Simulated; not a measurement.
# C3H10AlB: results and run times by method

C3H10AlB (SMILES CB(C)[CH2][AlH2]) has 15 atoms, and is taken here as neutral and with spin multiplicity 3, which need not be its ground state. A run at the PBE0/def2-SVPD level (184 basis functions) needed 16 s, on 2 threads of an Arm Neoverse V2. Every run below took under a minute.

Neighbour distances: Al–C 1.97 Å, B–C 1.54 to 1.58 Å, Al–H 1.59 Å, C–H 1.10 Å. Single point, computed with an electronic-structure code. Settings: def2-SVPD (184 functions); unrestricted. PBE0 took 16 s on 2 threads of an Arm Neoverse V2. Result: energy −386.98363 hartree.

Another geometry was used too. Neighbour distances: Al–C 2.00 Å, B–C 1.55 to 1.58 Å, Al–H 1.55 Å, C–H 1.09 to 1.10 Å. Single point, run with an electronic-structure code. Settings: def2-SVP (124 functions); unrestricted; no search from other starts. r²SCAN-D4 took 5.1 s on 2 threads of an Arm Neoverse V2. Result: energy −387.15727 hartree.

The PBE0/def2-SVPD run was launched with `dft run input.yaml --threads 2 --pin off --max-ram 4350MiB --events-out events.jsonl --progress --plain --runs-dir runs`.

Times are wall-clock times, each measured once on a host shared with other jobs, which makes it rough. The times of the program are those of a development build of December 2026. Unless noted, its times include a search for a lower state from other starts. The results hold for the settings shown, and need not be converged.
